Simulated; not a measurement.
# What revPBE and PBE0 cost for C2H8FNOSi

C2H8FNOSi (SMILES CCO[SiH](N)F) has 14 atoms, and is taken here as neutral and with spin multiplicity 1. A geometry optimisation at the PBE0/def2-SVP level (128 basis functions) needed 2.8 min, on 2 threads of an Arm Neoverse V1. Every run below took under five minutes.

Neighbour distances at the start include: Si–F 1.54 Å, Si–O 1.65 Å, Si–N 1.76 Å, C–O 1.45 Å. Geometry optimisations, run with an electronic-structure code.
- revPBE (STO-3G, 42 functions): 25 s on 1 thread of an Intel Xeon Platinum 8581C (Emerald Rapids); energy −592.72121 hartree, dipole 1.43 D
- PBE0 (def2-SVP, 128 functions): 2.8 min on 2 threads of an Arm Neoverse V1; energy −599.68521 hartree, dipole 1.05 D

No cost ratio is given, since the runs differ in hardware and settings.

The PBE0/def2-SVP run was launched with `dft run input.yaml --threads 2 --pin off --max-ram 3072MiB --backend cpu --events-out ev --progress --plain --runs-dir out`.

Each time is the wall time of a single run on a host shared with other jobs, which makes it rough. The program was a development build of December 2026, and later builds may differ in speed. Unless noted, its times include a search for a lower state from other starts. Results belong to these settings; their convergence is not shown here.
